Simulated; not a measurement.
Be6Te6: results and run times by method

Be6Te6 has 12 atoms, and is taken here with a charge of −1 and with spin multiplicity 2. A run at the MP2/def2-SVPD level (282 basis functions) took 91 s, on 4 threads of an Arm Neoverse N1, building on an earlier run. Every run below took under five minutes.

Neighbour distances: Be–Te 2.26 to 2.64 Å, Be–Be 2.14 to 2.34 Å. Single points, run with an electronic-structure code. Settings: unrestricted; no search from other starts; core potential; started from an earlier run. Hardware for each run: 4 threads of an Arm Neoverse N1.

Method     Basis                      Energy (hartree)  Correlation energy (hartree)  Wall time  Notes
PBE-D4     def2-SVPD (282 functions)  −1696.91211       –                             36 s
r²SCAN-D4  def2-SVP (210 functions)   −1697.67101       –                             60 s
PBE0-D4    def2-SVPD (282 functions)  −1697.05970       –                             81 s
MP2        def2-SVPD (282 functions)  −1691.19252       −0.98727                      91 s       24 frozen orbitals

No ratio to PBE-D4/def2-SVPD is drawn for r²SCAN-D4/def2-SVP, PBE0-D4/def2-SVPD or MP2/def2-SVPD, because of different settings or a start from an earlier run.

The MP2/def2-SVPD run was launched with:
    dft run in.yaml --threads 4 --pin off --events-out ev --progress --plain --max-ram 6963MiB

Each time is the wall time of a single run on a host shared with other jobs, which makes it rough. The times of the program are those of a development build of December 2026. Results belong to these settings; their convergence is not shown here.
